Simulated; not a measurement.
# CH4BFS at 2 levels of theory: results, times and hardware

CH4BFS (SMILES CB(F)S) has 8 atoms, and is taken here as neutral and with spin multiplicity 3, which need not be its ground state. A run at the PBE0/def2-TZVPD level (196 basis functions) took 24 s, on 2 threads of an Arm Neoverse V1.

Neighbour distances include: B–S 1.81 Å, B–F 1.33 Å, B–C 1.56 Å, S–H 1.35 Å. Single point, run with an electronic-structure code. Settings: def2-TZVPD (196 functions); unrestricted. PBE0 took 24 s on 2 threads of an Arm Neoverse V1. Result: energy −563.05088 hartree.

Another geometry was used too. Neighbour distances include: B–S 1.79 Å, B–F 1.33 Å, B–C 1.58 Å, S–H 1.33 Å. Single point, computed with an electronic-structure code. Settings: def2-SVP (80 functions); unrestricted; no search from other starts. r²SCAN-D4 took 2.7 s on 2 threads of an Arm Neoverse V1. Result: energy −562.91488 hartree.

The PBE0/def2-TZVPD run was launched with `dft run input.yaml --threads 2 --pin off --max-ram 4350MiB --events-out events.jsonl --progress --plain --runs-dir runs`.

Each time is the wall time of a single run on a shared host, where other jobs can slow it. The program was a development build of December 2026, and later builds may differ in speed. Unless noted, its times include a search for a lower state from other starts. Results belong to these settings; their convergence is not shown here.
